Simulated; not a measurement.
```yaml
crystal:
  lattice:
    - [0.00000, 4.86580, 0.00000]
    - [6.06665, -2.43290, 0.00000]
    - [1.36207, 0.00000, -5.24407]
  atoms:
    - { symbol: Sb, position: [0.50000, 0.50000, 0.00000] }
    - { symbol: Sb, position: [0.00000, 0.50000, 0.50000] }
    - { symbol: Sb, position: [0.28650, 0.00000, 0.75000] }
    - { symbol: Sb, position: [0.71350, 0.00000, 0.25000] }
    - { symbol: O, position: [0.24240, 0.38160, 0.32510] }
    - { symbol: O, position: [0.86080, 0.61840, 0.17490] }
    - { symbol: O, position: [0.75760, 0.61840, 0.67490] }
    - { symbol: O, position: [0.13920, 0.38160, 0.82510] }
    - { symbol: O, position: [0.50780, 0.18920, 0.03630] }
    - { symbol: O, position: [0.31860, 0.81080, 0.46370] }
    - { symbol: O, position: [0.49220, 0.81080, 0.96370] }
    - { symbol: O, position: [0.68140, 0.18920, 0.53630] }
```

The numbers come from plane-wave PAW DFT: PBE, no spin polarisation, 420 eV, 4×4×4 Γ-centred k points, fermi-dirac occupations (width 0.1 eV). Nothing was relaxed.

[The picture that belongs here is missing.]

Panels from left to right: valence density on a log scale, ELF, electrostatic potential, in the plane spanned by a and b at height 0.000 along c; atoms within 0.2 Å of the plane are lettered, and the cell is drawn twice along a. The fields are smooth PAW ones with compensation charges, not the true ones near nuclei; the deepest part of the potential is clipped and its zero is the program's own.

On a coarse grid of this plane the smooth valence density runs from 0.039 to 20 e/Å³ and the ELF reaches 0.83.

Origin: a database entry at a rescaled volume.

Timing: a run of the calculation behind this (12 atoms in its input) took 70 s of wall time on one thread of AMD EPYC 9R45 (Zen 5), with a peak memory of 0.73 GiB. Command: `dft run input.yaml --threads 1 --pin off --max-ram 2560MiB --backend cpu --events-out ev --progress --plain --runs-dir out`. The host was shared with other jobs. The program was a development build.
